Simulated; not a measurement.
# How long does CCSD(T) take for Cu2F2?

Cu2F2 has 4 atoms, and is taken here as neutral and with spin multiplicity 1. A run at the CCSD(T)/def2-TZVPP level (190 basis functions) took 24 s, on 4 threads of an Arm Neoverse V2, building on an earlier run. Every run below took under a minute.

Neighbour distances: Cu–Cu 2.37 Å, Cu–F 1.96 Å. Single points, computed with an electronic-structure code. Settings: no search from other starts; started from an earlier run. Each one ran with 4 threads of an Arm Neoverse V2.

| Method | Basis | Energy (hartree) | Correlation energy (hartree) | HOMO–LUMO gap (eV) | Wall time | Notes |
| --- | --- | --- | --- | --- | --- | --- |
| LDA | def2-TZVP (152 functions) | −3474.09506 | – | 1.49 | 0.70 s |  |
| PBE-D4 | def2-TZVP (152 functions) | −3480.20594 | – | 1.45 | 1.2 s |  |
| r²SCAN-D4 | def2-TZVP (152 functions) | −3480.77008 | – | 1.85 | 2.9 s |  |
| HF | def2-TZVP (152 functions) | −3476.90139 | – | 12.43 | 1.6 s |  |
| HSE06-D4 | def2-TZVP (152 functions) | −3480.18380 | – | 3.59 | 2.2 s |  |
| LC-ωPBE | def2-TZVP (152 functions) | −3480.35608 | – | 9.34 | 1.8 s |  |
| ωB97X-V | def2-TZVP (152 functions) | −3480.49126 | – | 8.94 | 5.0 s |  |
| B2PLYP | def2-TZVP (152 functions) | −3480.17733 | – | – | 3.5 s | 20 frozen orbitals |
| MP2 | def2-TZVP (152 functions) | −3478.26000 | −1.35860 | – | 1.8 s | 20 frozen orbitals |
| RPA@PBE | def2-TZVP (152 functions) | −3478.56935 | −1.79239 | – | 3.1 s | 20 frozen orbitals |
| CCSD(T) | def2-TZVPP (190 functions) | −3478.33851 | −1.43415 | – | 24 s | 20 frozen orbitals |

No ratio to PBE-D4/def2-TZVP is drawn for the higher levels, because of different settings or a start from an earlier run.

The CCSD(T)/def2-TZVPP run was launched with `dft run in.yaml --threads 4 --pin off --events-out ev --progress --plain --max-ram 3916MiB`.

Each time is the wall time of a single run on a shared host, where other jobs can slow it. The times of the program are those of a development build of December 2026. The results hold for the settings shown, and need not be converged.
